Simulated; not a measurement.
# The cost of calculations on Ti2S6

Ti2S6 has 8 atoms, and is taken here with a charge of +1 and with spin multiplicity 2. A run at the PBE0-D4/def2-TZVP level (312 basis functions) took 3.1 min, on 4 threads of an Arm Neoverse V2. Every run below took under five minutes.

Neighbour distances: Ti–Ti 2.81 Å, Ti–S 2.03 to 2.46 Å, S–S 2.12 Å. Single points, computed with an electronic-structure code. Settings: def2-TZVP (312 functions); unrestricted; no search from other starts. Each run used 4 threads of an Arm Neoverse V2.

| Method | Energy (hartree) | Wall time | Notes |
| --- | --- | --- | --- |
| PBE-D4 | −4086.76540 | 42 s | started from an earlier run |
| r²SCAN-D4 | −4087.96913 | 1.8 min | started from an earlier run |
| PBE0-D4 | −4086.92117 | 3.1 min |  |

No ratio to PBE-D4 is drawn for r²SCAN-D4 or PBE0-D4, because of different settings or a start from an earlier run.

The PBE0-D4 run was launched with `dft run in.yaml --threads 4 --pin off --events-out ev --progress --plain --max-ram 6963MiB`.

Times are wall-clock times, each measured once on a shared host, where other jobs can slow it. The program was a development build of December 2026, and later builds may differ in speed. Results belong to these settings; their convergence is not shown here.
